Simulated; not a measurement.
Si2OClF: results and run times by method

Si2OClF (SMILES F[Si]1(Cl)[O+]=[Si]1) has 5 atoms, and is taken here with a charge of +1 and with spin multiplicity 2. A run at the CCSD(T)/def2-SVP level (82 basis functions) finished in 9.9 s, on 1 thread of an Intel Xeon 6975P-C (Granite Rapids).

Neighbour distances: Si–Cl 1.98 Å, Si–Si 2.51 Å, Si–F 1.58 Å, Si–O 1.66 to 1.68 Å. Single points, run with an electronic-structure code. Settings: unrestricted. Hardware for each run: 1 thread of an Intel Xeon 6975P-C (Granite Rapids).

Method   Basis                       Energy (hartree)  Correlation energy (hartree)  Wall time  Notes
MP2      def2-TZVPP (188 functions)  −1212.47163       −0.83475                      12 s       17 frozen orbitals
CCSD(T)  def2-SVP (82 functions)     −1211.70851       −0.68700                      9.9 s      17 frozen orbitals

No ratio is drawn from the two times, since the runs differ in settings.

Another geometry was used too. Neighbour distances: Si–Cl 1.93 Å, Si–Si 2.51 Å, Si–F 1.59 Å, Si–O 1.64 to 1.66 Å. Single point, computed with an electronic-structure code. Settings: def2-SVP (82 functions); unrestricted; no search from other starts. r²SCAN-D4 took 2.5 s on 1 thread of an Intel Xeon 6975P-C (Granite Rapids). Result: energy −1213.42704 hartree.

The CCSD(T)/def2-SVP run was launched with:
    dft run input.yaml --threads 1 --pin off --max-ram 2610MiB --events-out events.jsonl --progress --plain --runs-dir runs

Each time is the wall time of a single run on a shared host, where other jobs can slow it. The times of the program are those of a development build of December 2026. Unless noted, its times include a search for a lower state from other starts. Results belong to these settings; their convergence is not shown here.
